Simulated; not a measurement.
# What HF and r²SCAN cost for C3H9ClSn

C3H9ClSn (SMILES C[CH](C)[SnH2][Cl]) has 14 atoms, and is taken here as neutral and with spin multiplicity 1. A run at the r²SCAN-D4/def2-SVP level (131 basis functions) needed 3.3 s, on 2 threads of an Arm Neoverse V1. Every run below took under ten seconds.

Neighbour distances include: Sn–Cl 2.31 Å, Sn–C 2.23 Å, C–C 1.51 Å, Sn–H 1.72 Å. Single points, computed with an electronic-structure code. Each run used 2 threads of an Arm Neoverse V1.

| Method | Basis | Energy (hartree) | Wall time | Notes |
| --- | --- | --- | --- | --- |
| r²SCAN-D4 | def2-SVP (131 functions) | −793.99722 | 3.3 s | no search from other starts; core potential |
| HF | STO-3G (60 functions) | −6535.43219 | 0.64 s |  |

No cost ratio is given, since the runs differ in settings.

The r²SCAN-D4/def2-SVP run was launched with `dft run input.yaml --threads 2 --pin off --max-ram 4350MiB --events-out events.jsonl --progress --plain --runs-dir runs`.

Times are wall-clock times, each measured once on a shared host, where other jobs can slow it. The program was a development build of December 2026, and later builds may differ in speed. Unless noted, its times include a search for a lower state from other starts. Results belong to these settings; their convergence is not shown here.
